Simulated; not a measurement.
# How long does CCSD(T) take for C4H7ClO2S?

C4H7ClO2S (SMILES C=C(Cl)CS(C)(=O)=O) has 15 atoms, and is taken here as neutral and with spin multiplicity 1. A run at the CCSD(T)/def2-SVP level (155 basis functions) finished in 44 s, on 4 threads of an Arm Neoverse V2. Every run below took under a minute.

Neighbour distances include: S–O 1.47 Å, C–Cl 1.76 Å, C–S 1.79 to 1.84 Å, C–C 1.34 to 1.49 Å. Single points, computed with an electronic-structure code. Each one ran with 4 threads of an Arm Neoverse V2.

| Method | Basis | Energy (hartree) | Correlation energy (hartree) | Wall time | Notes |
| --- | --- | --- | --- | --- | --- |
| MP2 | def2-TZVPP (368 functions) | −1163.91509 | −1.52565 | 12 s | 16 frozen orbitals |
| CCSD(T) | def2-SVP (155 functions) | −1162.97732 | −1.30190 | 44 s | 16 frozen orbitals |

No cost ratio is given, since the runs differ in settings.

Another geometry was used too. Neighbour distances include: S–O 1.43 to 1.44 Å, C–Cl 1.74 Å, C–S 1.81 to 1.85 Å, C–C 1.32 to 1.48 Å. Single point, run with an electronic-structure code. Settings: def2-SVP (155 functions); no search from other starts. r²SCAN-D4 took 2.3 s on 4 threads of an Arm Neoverse V2. Result: energy −1164.67111 hartree.

The CCSD(T)/def2-SVP run was launched with `dft run input.yaml --threads 4 --pin off --max-ram 7830MiB --events-out events.jsonl --progress --plain --runs-dir runs`.

Times are wall-clock times, each measured once on a shared host, where other jobs can slow it. The times of the program are those of a development build of December 2026. Unless noted, its times include a search for a lower state from other starts. The results hold for the settings shown, and need not be converged.
